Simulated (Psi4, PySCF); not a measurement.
# What PBE and MP3 cost for GeH2I

GeH2I (SMILES [GeH2][I]) has 4 atoms, and is taken here as neutral and with spin multiplicity 2. A run at the MP3/def2-SVP level (68 basis functions) finished in 8.1 s in Psi4, on 1 thread of an Intel Xeon Platinum 8488C (Sapphire Rapids).

Neighbour distances: Ge–I 2.51 Å, Ge–H 1.55 Å. Single points, run with Psi4 1.11. Settings: unrestricted; core potential.

| Method | Basis | Energy (hartree) | Correlation energy (hartree) | Dipole (D) | Wall time | Hardware | Notes |
| --- | --- | --- | --- | --- | --- | --- | --- |
| PBE | def2-TZVP (110 functions) | −2375.57646 | – | 1.03 | 32 s | 1 thread, Intel Xeon Platinum 8259CL (Cascade Lake) |  |
| r²SCAN | def2-SVP (68 functions) | −2375.74682 | – | 1.30 | 37 s | 1 thread, Intel Xeon Platinum 8259CL (Cascade Lake) | also forces |
| HF | def2-TZVP (110 functions) | −2373.20095 | – | 1.69 | 9.0 s | 1 thread, Intel Xeon Platinum 8259CL (Cascade Lake) |  |
| ωB97M-V | def2-TZVP (110 functions) | −2375.76464 | – | 1.40 | 91 s | 1 thread, AMD EPYC 7R43 (Zen 3) |  |
| ωB97X | def2-TZVP (110 functions) | −2375.99460 | – | 1.25 | 55 s | 1 thread, AMD EPYC 7R43 (Zen 3) | also forces |
| B2PLYP | def2-TZVP (110 functions) | −2375.36589 | – | – | 22 s | 1 thread, AMD EPYC 7R43 (Zen 3) | 13 frozen orbitals; density fitting for correlation |
| MP2 | def2-TZVP (110 functions) | −2373.92665 | −0.72569 | – | 18 s | 1 thread, Intel Xeon Platinum 8259CL (Cascade Lake) | 13 frozen orbitals |
| MP3 | def2-SVP (68 functions) | −2373.26378 | −0.33790 | – | 8.1 s | 1 thread, Intel Xeon Platinum 8488C (Sapphire Rapids) | 13 frozen orbitals; fitted SCF |

No ratio to PBE/def2-TZVP is drawn for the higher levels, since the runs differ in hardware or settings.

The geometry is the same as above. Single points, computed with PySCF 2.14.0. Settings: unrestricted.

| Method | Basis | Energy (hartree) | Correlation energy (hartree) | Dipole (D) | Hardware | Notes |
| --- | --- | --- | --- | --- | --- | --- |
| BLYP | STO-3G (47 functions) | −8906.82968 | – | 1.32 | 1 thread, Arm Neoverse V1 | also forces |
| r²SCAN | def2-SVP (68 functions) | −2375.74726 | – | 1.30 | 1 thread, Arm Neoverse V1 | core potential; also forces |
| HF | def2-SVP (68 functions) | −2372.92593 | – | 1.86 | 1 thread, Arm Neoverse V1 | core potential; also forces |
| PBE0 | def2-SVP (68 functions) | −2375.38619 | – | 1.35 | 1 thread, Arm Neoverse V1 | core potential; also forces |
| B2PLYP | STO-3G (47 functions) | −8906.23572 | – | – | 1 thread, Arm Neoverse V1 | 27 frozen orbitals |
| MP2 | cc-pVTZ-DK (123 functions) | −9211.35773 | −0.39173 | – | 1 thread, Intel Xeon Platinum 8488C (Sapphire Rapids) | 27 frozen orbitals; sfX2C |

The MP3/def2-SVP run was launched with `psi4 job.dat job.out -n 1`.

Times are wall-clock times, each measured once on a shared host, where other jobs can slow it. The results hold for the settings shown, and need not be converged.
